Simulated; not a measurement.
Timings for BSiH6O6F: PBE, CCSD(T) and more

BSiH6O6F has 15 atoms, and is taken here as neutral and with spin multiplicity 1. A run at the CCSD(T)/def2-SVP level (147 basis functions) took 37 s, on 8 threads of an Intel Xeon Platinum 8259CL (Cascade Lake).

Neighbour distances: Si–O 1.63 to 1.67 Å, B–F 1.66 Å, B–O 1.37 to 1.58 Å, O–H 0.96 to 1.16 Å. The geometry comes from a search for a transition state. Single points, computed with an electronic-structure code. Hardware for each run: 8 threads of an Intel Xeon Platinum 8259CL (Cascade Lake).

Method     Basis                     Energy (hartree)  Dipole (D)  Wall time  Notes
LDA        def2-TZVPP                −864.50555        3.62        3.1 s      also forces
PBE-D4     def2-TZVPP                −869.02404        3.56        4.1 s      also forces
B97M-V     def2-TZVPP                −869.53186        3.61        11 s       also forces
r²SCAN-D4  def2-TZVPP                −869.48416        3.60        6.7 s      also forces
B3LYP-D4   def2-TZVPP                −869.81553        3.65        9.5 s      also forces
PBE0-D4    def2-TZVPP                −869.05180        3.64        8.7 s      also forces
ωB97M-V    def2-TZVPP                −869.60261        3.65        16 s       also forces
PBE-QIDH   def2-TZVPP                −868.89391        –           12 s
MP2        def2-TZVPP                −868.28276        –           9.6 s
CCSD(T)    def2-SVP (147 functions)  −867.07237        –           37 s

On like hardware and at like settings, r²SCAN-D4/def2-TZVPP took about 1.6 times as long as PBE-D4/def2-TZVPP, and ωB97M-V/def2-TZVPP about 3.8 times. No ratio to PBE-D4/def2-TZVPP is drawn for PBE-QIDH/def2-TZVPP, MP2/def2-TZVPP or CCSD(T)/def2-SVP, since the runs differ in settings.

The CCSD(T)/def2-SVP run was launched with:
    dft run input.yaml --threads 8 --pin off --max-ram 18432MiB --backend cpu --events-out ev --progress --plain --runs-dir out

Times are wall-clock times, each measured once on a host shared with other jobs, which makes it rough. The program was a development build of December 2026, and later builds may differ in speed. Unless noted, its times include a search for a lower state from other starts. The results hold for the settings shown, and need not be converged.
